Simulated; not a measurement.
# What PBE and HSE06 cost for KSbO2

The system is a crystal of composition KSbO2. A run at the HSE06 level (4 atoms, 6×6×6 k mesh) finished in 3.1 min, on 2 threads of an Intel Xeon Platinum 8488C (Sapphire Rapids). Every run below took under ten minutes.

Cell: 4 atoms, space group R-3m, edges of 6.505 Å, angles of 31.4°, 16.59 Å³ per atom. Single points with forces, stress and bands on a path, run with an electronic-structure code. Settings: no spin polarisation. Hardware for each run: 2 threads of an Intel Xeon Platinum 8488C (Sapphire Rapids).

| Method | Basis | k mesh | Gap (eV) | Pressure (GPa) | Largest force (eV/Å) | Wall time |
| --- | --- | --- | --- | --- | --- | --- |
| PBE | PAW, 420 eV | 8×8×8 | 0.19 | 2.8 | 0.169 | 3.0 s |
| r²SCAN | PAW, 500 eV | 8×8×8 | 0.31 | 0.0 | 0.001 | 5.7 s |
| HSE06 | PAW, 420 eV | 6×6×6 | 0.87 | −0.6 | 0.194 | 3.1 min |
| PBE0 | PAW, 420 eV | 6×6×6 | 1.57 | −0.7 | 0.198 | 3.3 min |

No ratio to PBE is drawn for r²SCAN, HSE06 or PBE0, since the runs differ in settings.

The starting cell is the same as above. Relaxation of cell and atoms, run with an electronic-structure code. Further output: fields on a grid. Settings: plane waves to 420 eV with PAW; a 6×6×6 k mesh; no spin polarisation. HSE06 took 5.8 min on 2 threads of an Intel Xeon Platinum 8488C (Sapphire Rapids). Result: relaxed volume 16.59 Å³/atom, gap 0.81 eV.

Starting cell: 4 atoms, space group R-3m, edges of 6.593 Å, angles of 31.2°, 17.10 Å³ per atom. Relaxations of cell and atoms, run with an electronic-structure code. Settings: an 8×8×8 k mesh; no spin polarisation. Each run used 2 threads of an Intel Xeon Platinum 8488C (Sapphire Rapids).

| Method | Basis | Relaxed volume (Å³/atom) | Gap (eV) | Wall time | Notes |
| --- | --- | --- | --- | --- | --- |
| LDA | PAW, 420 eV | 15.75 | 0.16 | 17 s | also fields on a grid |
| r²SCAN | PAW, 500 eV | 16.59 | 0.31 | 18 s |  |

No ratio is drawn from the two times, since the runs differ in settings.

The HSE06 (single point) run was launched with `dft run input.yaml --threads 2 --pin off --max-ram 2211MiB --backend cpu --events-out ev --progress --plain --runs-dir out`.

Each time is the wall time of a single run on a host shared with other jobs, which makes it rough. The times of the program are those of a development build of December 2026. Gaps are read on the k mesh, which can miss the band edges. The results hold for the settings shown, and need not be converged.
